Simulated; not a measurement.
# GeSiH6O at 5 levels of theory: results, times and hardware

GeSiH6O has 9 atoms, and is taken here with a charge of +1 and with spin multiplicity 2. A run at the MP2/def2-SVP level (94 basis functions) took 5.7 s, on 1 thread of an Arm Neoverse V2.

Neighbour distances: Ge–O 1.88 Å, Si–O 1.69 Å, Ge–H 1.53 to 1.54 Å, Si–H 1.48 to 1.53 Å. Single points, computed with an electronic-structure code. Settings: def2-SVP (94 functions); unrestricted. Each one ran with 1 thread of an Arm Neoverse V2.

| Method | Energy (hartree) | Correlation energy (hartree) | Wall time | Notes |
| --- | --- | --- | --- | --- |
| PBE | −2444.02823 | – | 6.3 s |  |
| r²SCAN | −2444.51364 | – | 17 s |  |
| HF | −2441.94945 | – | 6.9 s |  |
| B3LYP | −2444.65506 | – | 8.1 s |  |
| MP2 | −2442.42157 | −0.47212 | 5.7 s | 15 frozen orbitals |

No ratio to PBE is drawn for r²SCAN, B3LYP or MP2, because of searches for a lower state.

The MP2 run was launched with `dft run in.yaml --threads 1 --pin off --max-ram 3480MiB --events-out events.jsonl --progress --plain --runs-dir runs`.

Each time is the wall time of a single run on a host shared with other jobs, which makes it rough. The program was a development build of December 2026, and later builds may differ in speed. Unless noted, its times include a search for a lower state from other starts. The results hold for the settings shown, and need not be converged.
